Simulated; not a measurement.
# Timings for Ti2Si: PBE and r²SCAN

The system is a crystal of composition Ti2Si. A run at the r²SCAN level (6 atoms, 8×8×8 k mesh) took 20 s, on 1 thread of an Intel Xeon at 2.7 GHz. Every run below took under five minutes.

Cell: 6 atoms, space group I4/mcm, edges of 5.004 Å, angles of 104.1°, 104.1° and 120.8°, 15.60 Å³ per atom. Single points with forces and stress, run with an electronic-structure code. Settings: an 8×8×8 k mesh; no spin polarisation. Each one ran with 1 thread of an Intel Xeon at 2.7 GHz.

| Method | Basis | Gap (eV) | Pressure (GPa) | Largest force (eV/Å) | Wall time | Notes |
| --- | --- | --- | --- | --- | --- | --- |
| PBE | PAW, 420 eV | none | 0.0 | 0.001 | 82 s | also bands on a path, DOS, Bader charges, populations and fields on a grid |
| r²SCAN | PAW, 500 eV | none | −1.6 | 0.010 | 20 s |  |

No cost ratio is given, since the runs differ in settings.

Starting cell: 6 atoms, space group I4/mcm, edges of 4.903 Å, angles of 105.2°, 105.2° and 118.5°, 14.83 Å³ per atom. Relaxation of cell and atoms, computed with an electronic-structure code. Settings: plane waves to 500 eV with PAW; a 5×5×5 k mesh; no spin polarisation. r²SCAN took 59 s on 1 thread of an Arm Neoverse V1. Result: relaxed volume 15.42 Å³/atom, no gap.

The r²SCAN (single point) run was launched with `dft run input.yaml --threads 1 --pin off --max-ram 2560MiB --backend cpu --events-out ev --progress --plain --runs-dir out`.

Each time is the wall time of a single run on a host shared with other jobs, which makes it rough. The times of the program are those of a development build of December 2026. The results hold for the settings shown, and need not be converged.
